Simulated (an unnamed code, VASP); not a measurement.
# Zn9Al16O32: results and run times by method

The system is a supercell of composition Zn9Al16O32 with a charge of +2 per cell. A run at the HSE06 level (57 atoms, 1×1×1 shifted k mesh) took 76 s in the unnamed code, on 8 threads of an Intel Xeon Platinum 8488C (Sapphire Rapids).

Cell: 57 atoms, edges of 8.091 Å, angles of 90°, 9.29 Å³ per atom. Single point with forces, populations and analysis of states, computed with the unnamed code. Settings: plane waves to 420 eV with PAW; a 1×1×1 shifted k mesh; no spin polarisation; symmetry off. HSE06 took 76 s on 8 threads of an Intel Xeon Platinum 8488C (Sapphire Rapids). Result: gap 6.58 eV, largest force 0.251 eV/Å.

Cell: 57 atoms, edges of 8.091 Å, angles of 90°, 9.29 Å³ per atom. Its atoms' positions may differ from those above. Single point with forces and stress, computed with VASP 6.6.1. Settings: plane waves to 520 eV with PAW (Al, O, Zn); a 1×1×1 shifted k mesh; no spin polarisation; symmetry off; PBEsol. Result: largest force 0.122 eV/Å.

A busy host probably lengthened the run of PBEsol.

The HSE06 run was launched with `dft run in.yaml --threads 8 --pin off --max-ram 13300MiB --runs-dir r --events-out ev --progress --plain`.

Each time is the wall time of a single run on a host shared with other jobs, which makes it rough. The unnamed code was a development build of December 2026, and later builds may differ in speed. Gaps lie between the cell's highest filled and lowest empty level on the k mesh. The 1×1×1 mesh is coarse, and a denser one would cost more. Results belong to these settings; their convergence is not shown here.
